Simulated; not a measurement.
What PBE and CCSD(T) cost for CH4AlNS

CH4AlNS has 8 atoms, and is taken here as neutral and with spin multiplicity 1. A run at the CCSD(T)/def2-TZVPP level (202 basis functions) needed 27 s, on 2 threads of an Intel Xeon 6975P-C (Granite Rapids).

Neighbour distances include: Al–S 2.38 Å, C–S 1.70 Å, Al–N 1.94 Å, C–N 1.30 Å. Single points, computed with an electronic-structure code. Settings: def2-TZVPP (202 functions). Hardware for each run: 2 threads of an Intel Xeon 6975P-C (Granite Rapids).

Method     Energy (hartree)  Correlation energy (hartree)  HOMO–LUMO gap (eV)  Wall time  Notes
PBE-D4     −735.56799        –                             –                   1.7 s
r²SCAN-D4  −735.88259        –                             –                   2.8 s
B3LYP-D4   −736.04159        –                             –                   2.1 s
PBE0-D4    −735.62699        –                             5.96                2.4 s
ωB97M-V    −735.90918        –                             –                   6.5 s
CCSD(T)    −734.88397        −0.68655                      –                   27 s       12 frozen orbitals

With matching settings and hardware, r²SCAN-D4 took about 1.7 times as long as PBE-D4, ωB97M-V about 3.9 times and CCSD(T) about 16 times.

The CCSD(T) run was launched with:
    dft run in.yaml --threads 2 --pin off --events-out ev --progress --plain --max-ram 4352MiB

Each time is the wall time of a single run on a host shared with other jobs, which makes it rough. The program was a development build of December 2026, and later builds may differ in speed. Unless noted, its times include a search for a lower state from other starts. The results hold for the settings shown, and need not be converged.
